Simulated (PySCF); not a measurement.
# CH5NSi2: results and run times by method

CH5NSi2 (SMILES N#C[SiH2][SiH3]) has 9 atoms, and is taken here as neutral and with spin multiplicity 1. A run at the CCSD/6-31+G* level (90 basis functions) took 12 s in PySCF, on 1 thread of an Intel Xeon at 2.7 GHz. Every run below took under five minutes.

Neighbour distances: Si–Si 2.31 Å, Si–C 1.87 Å, C–N 1.15 Å, Si–H 1.46 to 1.47 Å. Single points, run with PySCF 2.14.0. Each one ran with 1 thread of an Intel Xeon at 2.7 GHz.

| Method | Basis | Energy (hartree) | Correlation energy (hartree) | HOMO–LUMO gap (eV) | Dipole (D) | Wall time | Notes |
| --- | --- | --- | --- | --- | --- | --- | --- |
| HF | def2-SVPD (128 functions) | −672.83628 | – | 13.93 | 4.10 | 19 s | also forces |
| B3LYP | def2-SVPD (128 functions) | −674.62229 | – | 8.02 | 3.95 | 62 s | also forces |
| PBE0 | def2-SVP (89 functions) | −674.20672 | – | 8.50 | 3.69 | 34 s | also forces |
| CCSD | 6-31+G* (90 functions) | −673.53026 | −0.47527 | – | – | 12 s | 12 frozen orbitals |

With matching settings and hardware, B3LYP/def2-SVPD took about 3.3 times as long as HF/def2-SVPD. No ratio to HF/def2-SVPD is drawn for PBE0/def2-SVP or CCSD/6-31+G*, since the runs differ in settings.

The CCSD/6-31+G* run was launched with `OMP_NUM_THREADS=1 python input.py`.

Each time is the wall time of a single run on a host shared with other jobs, which makes it rough. The results hold for the settings shown, and need not be converged.
